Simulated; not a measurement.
How long does CCSDT(Q) take for GaAlHF?

GaAlHF has 4 atoms, and is taken here as neutral and with spin multiplicity 3, which need not be its ground state. A run at the CCSDT(Q)/cc-pVDZ level (64 basis functions) needed 11 s, on one NVIDIA H100 GPU and 2 threads of an AMD EPYC 7R13 (Zen 3).

Neighbour distances: Ga–Al 2.75 Å, Ga–F 1.77 Å, Al–H 1.65 Å. Single points, computed with an electronic-structure code. Settings: unrestricted.

Method    Basis                    Energy (hartree)  Correlation energy (hartree)  Wall time  Hardware                                            Notes
PBE       cc-pVDZ (64 functions)   −2267.13777       –                             3.6 s      1 thread, AMD EPYC 7R13 (Zen 3)
r²SCAN    cc-pVDZ (64 functions)   −2267.57780       –                             10 s       1 thread, AMD EPYC 7R13 (Zen 3)
HF        cc-pVDZ (64 functions)   −2265.13477       –                             4.1 s      1 thread, AMD EPYC 7R13 (Zen 3)
B3LYP     cc-pVDZ (64 functions)   −2267.72704       –                             5.5 s      1 thread, AMD EPYC 7R13 (Zen 3)
PBE0      cc-pVDZ (64 functions)   −2267.19468       –                             3.2 s      1 thread, AMD EPYC 7R13 (Zen 3)
ωB97M-V   cc-pVDZ (64 functions)   −2267.50252       –                             14 s       1 thread, AMD EPYC 7R13 (Zen 3)
B2PLYP    cc-pVDZ (64 functions)   −2267.04624       –                             4.6 s      1 thread, AMD EPYC 7R13 (Zen 3)                     20 frozen orbitals
RPA@PBE   cc-pVDZ (64 functions)   −2265.57665       −0.49053                      6.5 s      1 thread, AMD EPYC 7R13 (Zen 3)                     20 frozen orbitals
CCSD(T)   cc-pVDZ (64 functions)   −2265.44916       −0.31439                      22 s       1 thread, AMD EPYC 7R13 (Zen 3)                     20 frozen orbitals
CCSD(T)   cc-pVTZ (121 functions)  −2265.65011       −0.40049                      23 s       1 × NVIDIA H100 + 2 threads, AMD EPYC 7R13 (Zen 3)  20 frozen orbitals; also forces
CCSDT(Q)  cc-pVDZ (64 functions)   −2265.45149       −0.31672                      11 s       1 × NVIDIA H100 + 2 threads, AMD EPYC 7R13 (Zen 3)  20 frozen orbitals

No ratio to PBE/cc-pVDZ is drawn for the higher levels, because of different hardware or settings or searches for a lower state. CCSDT(Q)/cc-pVDZ lies 2.33 millihartree below CCSD(T)/cc-pVDZ.

Another geometry was used too. Neighbour distances: Ga–Al 2.70 Å, Ga–F 1.77 Å, Al–H 1.75 Å. Single points, run with an electronic-structure code. Settings: unrestricted. Hardware for each run: 1 thread of an Arm Neoverse V1.

Method  Basis                   Energy (hartree)  Correlation energy (hartree)  Wall time  Notes
PBE     cc-pVDZ (64 functions)  −2267.12154       –                             6.0 s
MP2     6-31G (53 functions)    −2265.18567       −0.40605                      6.0 s      no frozen orbitals; also forces

No ratio is drawn from the two times, since the runs differ in settings.

The CCSDT(Q)/cc-pVDZ run was launched with:
    dft run in.yaml --threads 2 --pin off --events-out ev --progress --plain --max-ram 24576MiB --backend cuda --devices 0, --max-vram 18GiB

Each time is the wall time of a single run on a host shared with other jobs, which makes it rough. Other jobs may have used the GPU too. The times of the program are those of a development build of December 2026. Unless noted, its times include a search for a lower state from other starts. Results belong to these settings; their convergence is not shown here.
